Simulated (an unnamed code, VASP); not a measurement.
The cost of calculations on CsCdN3O6

The system is a crystal of composition CsCdN3O6. A run at the HSE06 level (11 atoms, 4×4×4 k mesh) needed 7.1 min in the unnamed code, on 2 threads of an Arm Neoverse V1.

Starting cell: 11 atoms, space group Pm-3, edges of 6.112 Å, angles of 90°, 20.75 Å³ per atom. Relaxation of cell and atoms, computed with the unnamed code. Further output: populations and fields on a grid. Settings: plane waves to 420 eV with PAW; a 6×6×6 k mesh; spin-polarised. PBE-D3(BJ) took 6.6 min on 2 threads of an Arm Neoverse V1. Result: relaxed volume 22.77 Å³/atom, no gap, net moment 4.00 μB.

Another cell: 11 atoms, space group Pm-3, edges of 6.304 Å, angles of 90°, 22.77 Å³ per atom. Single point with forces, stress and populations, run with the unnamed code. Settings: plane waves to 420 eV with PAW; a 4×4×4 k mesh; spin-polarised. HSE06 took 7.1 min on 2 threads of an Arm Neoverse V1. Result: no gap, pressure −2.0 GPa, largest force 1.376 eV/Å, net moment 4.00 μB.

The forces show that the atoms are well away from equilibrium.

Another cell: 11 atoms, space group Pm-3, edges of 5.378 Å, angles of 90°, 14.14 Å³ per atom. Single point with forces, stress and fields on a grid, computed with VASP 6.6.1. Settings: plane waves to 660 eV with PAW (Cd, Cs_sv, N, O); a 6×6×6 k mesh; no spin polarisation; r²SCAN. Result: no gap, pressure −9.7 GPa, largest force 4.051 eV/Å.

The forces show that the atoms are well away from equilibrium.

The HSE06 run was launched with:
    dft run input.yaml --threads 2 --pin off --max-ram 5120MiB --backend cpu --events-out ev --progress --plain --runs-dir out

Times are wall-clock times, each measured once on a host shared with other jobs, which makes it rough. The times of the unnamed code are those of a development build of December 2026. With spin, its times can include a search for a lower state. Some runs may not have reached the lowest state. The results hold for the settings shown, and need not be converged.
